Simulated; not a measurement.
# How long does CCSD(T) take for GaSiH5?

GaSiH5 has 7 atoms, and is taken here as neutral and with spin multiplicity 1. A run at the CCSD(T)/def2-TZVPP level (160 basis functions) took 24 s, on 2 threads of an Arm Neoverse V2. Every run below took under a minute.

Neighbour distances: Ga–H 1.68 Å, Si–H 1.48 to 1.50 Å. No bond of normal length joins GaH and SiH4, which come within 2.36 Å. Single points, run with an electronic-structure code. Each one ran with 2 threads of an Arm Neoverse V2.

| Method | Basis | Energy (hartree) | Correlation energy (hartree) | HOMO–LUMO gap (eV) | Wall time | Notes |
| --- | --- | --- | --- | --- | --- | --- |
| LDA | def2-TZVPP (160 functions) | −2213.04990 | – | – | 0.95 s |  |
| PBE-D4 | def2-TZVPP (160 functions) | −2216.85161 | – | – | 1.6 s |  |
| B97M-V | def2-TZVPP (160 functions) | −2216.86021 | – | – | 7.5 s |  |
| r²SCAN-D4 | def2-TZVPP (160 functions) | −2217.25653 | – | – | 3.4 s |  |
| HF | STO-3G (32 functions) | −2189.26203 | – | – | 0.65 s |  |
| B3LYP-D4 | def2-TZVPP (160 functions) | −2217.39743 | – | – | 2.4 s |  |
| PBE0-D4 | def2-TZVPP (160 functions) | −2216.92207 | – | 4.19 | 2.2 s |  |
| ωB97M-V | def2-TZVPP (160 functions) | −2217.15803 | – | – | 7.5 s |  |
| PBE-QIDH | def2-TZVPP (160 functions) | −2216.49032 | – | – | 4.1 s | 14 frozen orbitals |
| MP2 | def2-QZVPP (309 functions) | −2215.71706 | −0.61598 | – | 13 s | 14 frozen orbitals |
| RPA@PBE | def2-TZVPP (160 functions) | −2215.66716 | −0.66162 | – | 3.1 s | 14 frozen orbitals |
| CCSD(T) | def2-TZVPP (160 functions) | −2215.45906 | −0.40763 | – | 24 s | 14 frozen orbitals |

At the same numerical settings on the same kind of machine, PBE-QIDH/def2-TZVPP took about 2.7 times as long as PBE-D4/def2-TZVPP, RPA@PBE/def2-TZVPP about 2.0 times and CCSD(T)/def2-TZVPP about 15 times. No ratio to PBE-D4/def2-TZVPP is drawn for MP2/def2-QZVPP, since the runs differ in settings.

The CCSD(T)/def2-TZVPP run was launched with `dft run in.yaml --threads 2 --pin off --events-out ev --progress --plain --max-ram 4352MiB`.

Each time is the wall time of a single run on a host shared with other jobs, which makes it rough. The program was a development build of December 2026, and later builds may differ in speed. Unless noted, its times include a search for a lower state from other starts. Results belong to these settings; their convergence is not shown here.
